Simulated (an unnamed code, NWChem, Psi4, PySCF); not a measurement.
The cost of calculations on CH3Cl

CH3Cl has 5 atoms, and is taken here with a charge of +1 and with spin multiplicity 2. A run at the CCSD(T)/def2-TZVPP level (115 basis functions) took 1.7 min in the unnamed code, on 1 thread of an Arm Neoverse V2.

Neighbour distances: C–Cl 1.77 Å, C–H 1.09 Å. Single points, computed with the unnamed code. Settings: unrestricted.

Method    Basis                       Energy (hartree)  Correlation energy (hartree)  Wall time  Hardware                         Notes
PBE       def2-TZVPP (115 functions)  −499.48397        –                             39 s       1 thread, Arm Neoverse V2
revPBE    def2-TZVPP (115 functions)  −499.63842        –                             31 s       1 thread, Arm Neoverse V2
r²SCAN    def2-TZVPP (115 functions)  −499.66975        –                             2.1 min    1 thread, Arm Neoverse V2
HF        def2-TZVPP (115 functions)  −498.76398        –                             24 s       1 thread, Arm Neoverse V2
B3LYP     def2-TZVPP (115 functions)  −499.74535        –                             58 s       1 thread, Arm Neoverse V2
PBE0      def2-TZVPP (115 functions)  −499.52410        –                             72 s       1 thread, Arm Neoverse V2
ωB97M-V   def2-TZVPP (115 functions)  −499.67102        –                             12 min     1 thread, Arm Neoverse V2
PBE-QIDH  def2-TZVPP (115 functions)  −499.42958        –                             2.8 min    1 thread, Arm Neoverse V2        6 frozen orbitals
MP2       def2-TZVPP (115 functions)  −499.09431        −0.33032                      42 s       1 thread, Arm Neoverse V2        6 frozen orbitals
RPA@PBE   def2-TZVPP (115 functions)  −499.33635        −0.60856                      50 s       1 thread, Arm Neoverse V2        6 frozen orbitals
CCSD(T)   def2-TZVPP (115 functions)  −499.14646        −0.38247                      1.7 min    1 thread, Arm Neoverse V2        6 frozen orbitals
CCSDT     STO-3G (17 functions)       −493.44954        −0.08138                      1.1 s      1 thread, Arm Neoverse V1        6 frozen orbitals
CCSDT(Q)  pcseg-0 (28 functions)      −499.45641        −0.15204                      2.5 s      1 thread, AMD EPYC 9B45 (Zen 5)  6 frozen orbitals; density fitting; scalar-relativistic
CCSDTQ    STO-3G (17 functions)       −493.44961        −0.08145                      31 s       1 thread, Arm Neoverse V1        6 frozen orbitals
full CI   STO-3G (17 functions)       −493.44961        –                             2.0 s      1 thread, Arm Neoverse V1        6 frozen orbitals

No ratio to PBE/def2-TZVPP is drawn for the higher levels, because of different hardware or settings or searches for a lower state. MP2/def2-TZVPP gives 86 % of the correlation energy of CCSD(T)/def2-TZVPP.

The geometry is the same as above. Single points, computed with Psi4 1.11. Settings: def2-TZVPP (115 functions); unrestricted.

Method  Energy (hartree)  Correlation energy (hartree)  Notes
PBE     −499.48395        –                             also forces
r²SCAN  −499.66971        –                             also forces
HF      −498.76398        –
HSE06   −499.54594        –
B2PLYP  −499.55468        –                             6 frozen orbitals; density fitting for correlation
MP2     −499.09431        −0.33032                      6 frozen orbitals
MP3     −499.12834        −0.36436                      6 frozen orbitals
CCSD    −499.13250        −0.36852                      6 frozen orbitals

MP2 gives 90 % of the correlation energy of CCSD.

The geometry is the same as above. Single points, run with PySCF 2.14.0. Settings: unrestricted.

Method   Basis                       Energy (hartree)  Correlation energy (hartree)  Notes
PBE      def2-TZVPP (115 functions)  −499.48395        –
r²SCAN   STO-6G (17 functions)       −498.01247        –
PBE0     STO-6G (17 functions)       −497.85345        –
B2PLYP   STO-6G (17 functions)       −497.79972        –                             6 frozen orbitals
MP2      STO-6G (17 functions)       −497.21245        −0.05949                      6 frozen orbitals
CISD     STO-6G (17 functions)       −497.23180        −0.07883                      6 frozen orbitals
CCSD(T)  STO-6G (17 functions)       −497.23531        −0.08234                      6 frozen orbitals
CCSDT    STO-6G (17 functions)       −497.23551        −0.08255                      6 frozen orbitals

CCSDT/STO-6G lies 0.20 millihartree below CCSD(T)/STO-6G.

The geometry is the same as above. Single points, run with NWChem 7.3.0. Settings: def2-TZVPP (115 functions); unrestricted.

Method  Energy (hartree)  Notes
PBE     −499.48397
r²SCAN  −499.66975
PBE0    −499.52410
B2PLYP  −499.55469        6 frozen orbitals

The CCSD(T)/def2-TZVPP run was launched with:
    dft run input.yaml --threads 1 --pin off --max-ram 3480MiB --events-out events.jsonl --progress --plain --runs-dir runs

Times are wall-clock times, each measured once on a shared host, where other jobs can slow it. The unnamed code was a development build of December 2026, and later builds may differ in speed. Unless noted, its times include a search for a lower state from other starts. The results hold for the settings shown, and need not be converged.
